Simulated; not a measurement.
# How long does CCSD(T) take for C3H9NS?

C3H9NS (SMILES CCNCS) has 14 atoms, and is taken here as neutral and with spin multiplicity 1. A run at the CCSD(T)/def2-TZVPP level (292 basis functions) finished in 5.8 min, on 4 threads of an Arm Neoverse V1.

Neighbour distances include: C–S 1.81 Å, C–N 1.44 to 1.45 Å, C–C 1.52 Å, S–H 1.34 Å. Single points, run with an electronic-structure code. Hardware for each run: 4 threads of an Arm Neoverse V1.

| Method | Basis | Energy (hartree) | Correlation energy (hartree) | HOMO–LUMO gap (eV) | Dipole (D) | Wall time | Notes |
| --- | --- | --- | --- | --- | --- | --- | --- |
| PBE-D4 | def2-TZVPP (292 functions) | −572.34945 | – | 4.85 | 1.82 | 3.4 s | also forces |
| r²SCAN-D4 | def2-TZVPP (292 functions) | −572.61504 | – | 5.50 | 1.90 | 7.0 s | also forces |
| B3LYP-D4 | def2-TZVPP (292 functions) | −572.79026 | – | 6.65 | 1.84 | 7.0 s | also forces |
| PBE0-D4 | def2-TZVPP (292 functions) | −572.40700 | – | 7.17 | – | 4.0 s |  |
| ωB97X-V | def2-TZVPP (292 functions) | −572.63878 | – | 11.61 | – | 11 s |  |
| B2PLYP | def2-TZVPP (292 functions) | −572.45957 | – | – | – | 8.0 s | 9 frozen orbitals |
| MP2 | def2-QZVPP (568 functions) | −571.89252 | −0.98379 | – | – | 40 s | 9 frozen orbitals |
| CCSD(T) | def2-TZVPP (292 functions) | −571.90587 | −1.01699 | – | – | 5.8 min | 9 frozen orbitals |

With matching settings and hardware, r²SCAN-D4/def2-TZVPP took about 2.1 times as long as PBE-D4/def2-TZVPP, and B3LYP-D4/def2-TZVPP about 2.1 times. No ratio to PBE-D4/def2-TZVPP is drawn for the other higher levels, since the runs differ in settings.

The CCSD(T)/def2-TZVPP run was launched with `dft run in.yaml --threads 4 --pin off --events-out ev --progress --plain --max-ram 10444MiB`.

Each time is the wall time of a single run on a shared host, where other jobs can slow it. The program was a development build of December 2026, and later builds may differ in speed. Unless noted, its times include a search for a lower state from other starts. The results hold for the settings shown, and need not be converged.
